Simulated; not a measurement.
CHBFSi: results and run times by method

CHBFSi (SMILES B=C=[Si]F) has 5 atoms, and is taken here as neutral and with spin multiplicity 2. A run at the r²SCAN-D4/def2-SVP level (65 basis functions) needed 1.4 s, on 1 thread of an Intel Xeon 6975P-C (Granite Rapids). Every run below took under ten seconds.

Neighbour distances: Si–F 1.63 Å, Si–C 1.76 Å, B–C 1.36 Å, B–H 1.15 Å. Single points, computed with an electronic-structure code. Settings: unrestricted. Each one ran with 1 thread of an Intel Xeon 6975P-C (Granite Rapids).

Method     Basis                    Energy (hartree)  Wall time  Notes
r²SCAN-D4  def2-SVP (65 functions)  −452.47554        1.4 s      no search from other starts
HF         STO-3G (25 functions)    −445.82969        0.54 s

No ratio is drawn from the two times, since the runs differ in settings.

The r²SCAN-D4/def2-SVP run was launched with:
    dft run input.yaml --threads 1 --pin off --max-ram 2610MiB --events-out events.jsonl --progress --plain --runs-dir runs

Each time is the wall time of a single run on a shared host, where other jobs can slow it. The program was a development build of December 2026, and later builds may differ in speed. Unless noted, its times include a search for a lower state from other starts. Results belong to these settings; their convergence is not shown here.
